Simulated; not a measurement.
# Timings for CH5BrOSi2: B97 and PBE0

CH5BrOSi2 has 10 atoms, and is taken here with a charge of +1 and with spin multiplicity 2. A run at the PBE0/cc-pVTZ level (241 basis functions) needed 11 s, on 4 threads of an Intel Xeon Platinum 8259CL (Cascade Lake).

Neighbour distances include: C–Br 1.93 Å, Si–Si 2.33 Å, Si–O 1.69 Å, Si–C 1.82 Å. Single point with forces, computed with an electronic-structure code. Settings: STO-3G (51 functions); restricted open-shell. B97 took 5.0 s on 4 threads of an Intel Xeon Platinum 8259CL (Cascade Lake). Result: energy −3232.65182 hartree.

Another geometry was used too. Neighbour distances include: C–Br 1.78 Å, Si–Si 2.14 Å, Si–O 1.56 Å, Si–C 1.67 Å. The geometry need not be a minimum. Single point with forces, run with an electronic-structure code. Settings: cc-pVTZ (241 functions); unrestricted; density fitting. PBE0 took 11 s on 4 threads of an Intel Xeon Platinum 8259CL (Cascade Lake). Result: energy −3268.47874 hartree.

The PBE0/cc-pVTZ run was launched with `dft run in.yaml --threads 4 --pin off --events-out ev --progress --plain --max-ram 10444MiB`.

Times are wall-clock times, each measured once on a shared host, where other jobs can slow it. The times of the program are those of a development build of December 2026. Unless noted, its times include a search for a lower state from other starts. Results belong to these settings; their convergence is not shown here.
